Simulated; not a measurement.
The cost of calculations on In7As7H20

In7As7H20 has 34 atoms, and is taken here as neutral and with spin multiplicity 3, which need not be its ground state. A run at the PBE0-D4/def2-SVP level (506 basis functions) needed 12 s, on one NVIDIA H100 GPU and 2 threads of an AMD EPYC 7R13 (Zen 3). Every run below took under a minute.

Neighbour distances: In–As 2.63 to 2.76 Å, In–H 1.74 to 1.75 Å, As–H 1.53 Å. Single points, run with an electronic-structure code. Settings: def2-SVP (506 functions); unrestricted; no search from other starts; density fitting; core potential. Each one ran with one NVIDIA H100 GPU and 2 threads of an AMD EPYC 7R13 (Zen 3).

Method   Energy (hartree)  Wall time  Notes
PBE-D4   −16989.93597      13 s       started from an earlier run
PBE0-D4  −16990.40560      12 s

No ratio is drawn from the two times, since the runs differ in settings.

The PBE0-D4 run was launched with:
    dft run in.yaml --threads 2 --pin off --events-out ev --progress --plain --max-ram 32768MiB --backend cuda --devices 0, --max-vram 18GiB

Times are wall-clock times, each measured once on a host shared with other jobs, which makes it rough. Other jobs may have used the GPU too. The times of the program are those of a development build of December 2026. Results belong to these settings; their convergence is not shown here.
